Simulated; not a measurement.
# What PBE and r²SCAN cost for Lu2NF3

The system is a crystal of composition Lu2NF3. A run at the r²SCAN level (12 atoms, 6×6×6 k mesh) finished in 3.3 min, on 1 thread of an Intel Xeon Platinum 8488C (Sapphire Rapids). Every run below took under five minutes.

Cell: 12 atoms, space group P2_1, edges of 5.613, 5.506 and 5.690 Å, angles of 90°, 101.9° and 90°, 14.34 Å³ per atom. Single points with forces and stress, computed with an electronic-structure code. Settings: no spin polarisation.
- PBE (plane waves to 420 eV with PAW; 4×4×4 mesh): 14 s on 4 threads of an Intel Xeon Platinum 8488C (Sapphire Rapids); gap 2.47 eV, pressure 0.0 GPa, largest force 0.003 eV/Å
- r²SCAN (plane waves to 500 eV with PAW; 6×6×6 mesh): 3.3 min on 1 thread of an Intel Xeon Platinum 8488C (Sapphire Rapids); gap 2.91 eV, pressure −4.0 GPa, largest force 0.077 eV/Å

No cost ratio is given, since the runs differ in hardware and settings.

The r²SCAN run was launched with `dft run input.yaml --threads 1 --pin off --max-ram 2560MiB --backend cpu --events-out ev --progress --plain --runs-dir out`.

Each time is the wall time of a single run on a shared host, where other jobs can slow it. The times of the program are those of a development build of December 2026. Gaps are read on the k mesh, which can miss the band edges. The results hold for the settings shown, and need not be converged.
